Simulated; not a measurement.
What PBE and RPA@PBE cost for Ru3Al

Ru3Al has 4 atoms, and is taken here as neutral and with spin multiplicity 4, which need not be its ground state. A run at the RPA@PBE/def2-TZVP level (157 basis functions) finished in 9.5 s, on 4 threads of an Arm Neoverse V1, building on an earlier run. Every run below took under five minutes.

Neighbour distances: Ru–Ru 2.34 to 2.51 Å, Ru–Al 2.45 to 2.48 Å. Single points, run with an electronic-structure code. Settings: def2-TZVP (157 functions); unrestricted; no search from other starts; core potential; started from an earlier run. Each one ran with 4 threads of an Arm Neoverse V1.

Method     Energy (hartree)  Correlation energy (hartree)  Wall time  Notes
PBE-D4     −527.10174        –                             7.5 s
r²SCAN-D4  −527.21432        –                             14 s
BHLYP-D4   −526.66001        –                             42 s
PBE0-D4    −526.92849        –                             18 s
ωB97M-V    −526.73756        –                             1.9 min
B2PLYP     −526.56500        –                             43 s       5 frozen orbitals
MP2        −525.54507        −1.41150                      20 s       5 frozen orbitals
RPA@PBE    −526.13160        −2.25152                      9.5 s      5 frozen orbitals

No ratio to PBE-D4 is drawn for the higher levels, because of a start from an earlier run. ⟨S²⟩ of the unrestricted determinant reaches 7.67, against 3.75 for a pure spin state.

The RPA@PBE run was launched with:
    dft run in.yaml --threads 4 --pin off --events-out ev --progress --plain --max-ram 3916MiB

Times are wall-clock times, each measured once on a host shared with other jobs, which makes it rough. The program was a development build of December 2026, and later builds may differ in speed. The results hold for the settings shown, and need not be converged.
